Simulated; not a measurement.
SiHSF at 10 levels of theory: results, times and hardware

SiHSF (SMILES F[Si]S) has 4 atoms, and is taken here as neutral and with spin multiplicity 1. A run at the CCSD(T)/def2-QZVPP level (227 basis functions) finished in 2.4 s, on one NVIDIA H100 GPU and 2 threads of an AMD EPYC 7R13 (Zen 3).

Neighbour distances: Si–S 2.15 Å, Si–F 1.62 Å, S–H 1.35 Å. Single points, run with an electronic-structure code.

Method     Basis                       Energy (hartree)  Correlation energy (hartree)  HOMO–LUMO gap (eV)  Dipole (D)  Wall time  Hardware                                            Notes
LDA        def2-TZVPP (129 functions)  −785.09563        –                             3.25                –           0.56 s     2 threads, AMD EPYC 7R13 (Zen 3)
revPBE-D4  def2-TZVPP (129 functions)  −788.09822        –                             3.31                –           0.76 s     2 threads, AMD EPYC 7R13 (Zen 3)
B97M-V     def2-TZVPP (129 functions)  −788.04339        –                             3.72                –           2.4 s      2 threads, AMD EPYC 7R13 (Zen 3)
r²SCAN-D4  def2-TZVPP (129 functions)  −788.15889        –                             3.59                0.29        1.7 s      2 threads, AMD EPYC 7R13 (Zen 3)                    also forces
BHLYP-D4   def2-TZVPP (129 functions)  −788.22185        –                             7.07                –           1.1 s      2 threads, AMD EPYC 7R13 (Zen 3)
HSE06-D4   def2-TZVPP (129 functions)  −787.88267        –                             4.41                –           1.1 s      2 threads, AMD EPYC 7R13 (Zen 3)
PBE0-D4    def2-TZVPP (129 functions)  −787.90043        –                             5.18                –           1.1 s      2 threads, AMD EPYC 7R13 (Zen 3)
B2PLYP     def2-TZVPP (129 functions)  −787.95895        –                             –                   –           1.7 s      2 threads, AMD EPYC 7R13 (Zen 3)                    11 frozen orbitals
RPA@PBE    def2-TZVPP (129 functions)  −787.42441        −0.85483                      –                   –           1.9 s      2 threads, AMD EPYC 7R13 (Zen 3)                    11 frozen orbitals
CCSD(T)    def2-TZVPP (129 functions)  −787.18717        −0.57492                      –                   –           3.4 s      2 threads, AMD EPYC 7R13 (Zen 3)                    11 frozen orbitals
CCSD(T)    def2-QZVPP (227 functions)  −787.25880        −0.62161                      –                   –           2.4 s      1 × NVIDIA H100 + 2 threads, AMD EPYC 7R13 (Zen 3)  11 frozen orbitals

On like hardware and at like settings, HSE06-D4/def2-TZVPP took about 0.46 times as long as B97M-V/def2-TZVPP, B2PLYP/def2-TZVPP about 0.71 times and CCSD(T)/def2-TZVPP about 1.4 times. A ratio under one can come from fewer iterations or a quieter host. No ratio to B97M-V/def2-TZVPP is drawn for PBE0-D4/def2-TZVPP, RPA@PBE/def2-TZVPP or CCSD(T)/def2-QZVPP, because of different hardware or settings or possibly different loads on the hosts.

The CCSD(T)/def2-QZVPP run was launched with:
    dft run in.yaml --threads 2 --pin off --events-out ev --progress --plain --max-ram 20480MiB --backend cuda --devices 0, --max-vram 18GiB

Times are wall-clock times, each measured once on a shared host, where other jobs can slow it. Other jobs may have used the GPU too. The times of the program are those of a development build of December 2026. Unless noted, its times include a search for a lower state from other starts. Results belong to these settings; their convergence is not shown here.
